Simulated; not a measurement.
# How long does CCSD(T) take for C6H3NOSe?

C6H3NOSe (SMILES N#Cc1[se]ccc1C=O) has 12 atoms, and is taken here as neutral and with spin multiplicity 1. A run at the CCSD(T)/def2-SVP level (159 basis functions) finished in 2.2 min, on 2 threads of an Arm Neoverse V2. Every run below took under five minutes.

Neighbour distances include: C–Se 1.86 to 1.87 Å, C–O 1.21 Å, C–N 1.17 Å, C–C 1.37 to 1.48 Å. Single points, run with an electronic-structure code. Hardware for each run: 2 threads of an Arm Neoverse V2.

| Method | Basis | Energy (hartree) | Correlation energy (hartree) | Wall time | Notes |
| --- | --- | --- | --- | --- | --- |
| MP2 | def2-TZVPP (338 functions) | −2759.81443 | −1.61831 | 25 s | 17 frozen orbitals |
| CCSD(T) | def2-SVP (159 functions) | −2758.90680 | −1.41914 | 2.2 min | 17 frozen orbitals |

No ratio is drawn from the two times, since the runs differ in settings.

Another geometry was used too. Neighbour distances include: C–Se 1.86 to 1.87 Å, C–O 1.20 Å, C–N 1.15 Å, C–C 1.36 to 1.46 Å. Single point, run with an electronic-structure code. Settings: def2-SVP (159 functions); no search from other starts. r²SCAN-D4 took 4.5 s on 2 threads of an Arm Neoverse V2. Result: energy −2761.16721 hartree, HOMO–LUMO gap 3.01 eV.

The CCSD(T)/def2-SVP run was launched with `dft run input.yaml --threads 2 --pin off --max-ram 5220MiB --events-out events.jsonl --progress --plain --runs-dir runs`.

Each time is the wall time of a single run on a host shared with other jobs, which makes it rough. The program was a development build of December 2026, and later builds may differ in speed. Unless noted, its times include a search for a lower state from other starts. The results hold for the settings shown, and need not be converged.
